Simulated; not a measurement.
What PBE and r²SCAN cost for MnIn3

The system is a crystal of composition MnIn3. A relaxation of cell and atoms at the r²SCAN level (4 atoms, 4×4×4 k mesh) finished in 1.8 min, on 1 thread of a virtual AMD Turin (Zen 5). Every run below took under five minutes.

Starting cell: 4 atoms, space group Pm-3m, edges of 4.649 Å, angles of 90°, 25.13 Å³ per atom. Relaxations of cell and atoms, run with an electronic-structure code. Further output: populations. Settings: a 4×4×4 k mesh; spin-polarised.

Method  Basis        Relaxed volume (Å³/atom)  Gap (eV)  Net moment (μB)  Wall time  Hardware
PBE     PAW, 420 eV  33.29                     none      1.52             26 s       1 thread, Intel Xeon 6975P-C (Granite Rapids)
r²SCAN  PAW, 500 eV  32.94                     none      1.78             1.8 min    1 thread, virtual AMD Turin (Zen 5)

No cost ratio is given, since the runs differ in hardware and settings.

The r²SCAN run was launched with:
    dft run input.yaml --threads 1 --pin off --max-ram 3072MiB --backend cpu --events-out ev --progress --plain --runs-dir out

Each time is the wall time of a single run on a host shared with other jobs, which makes it rough. The times of the program are those of a development build of December 2026. Some runs may not have reached the lowest state. The results hold for the settings shown, and need not be converged.
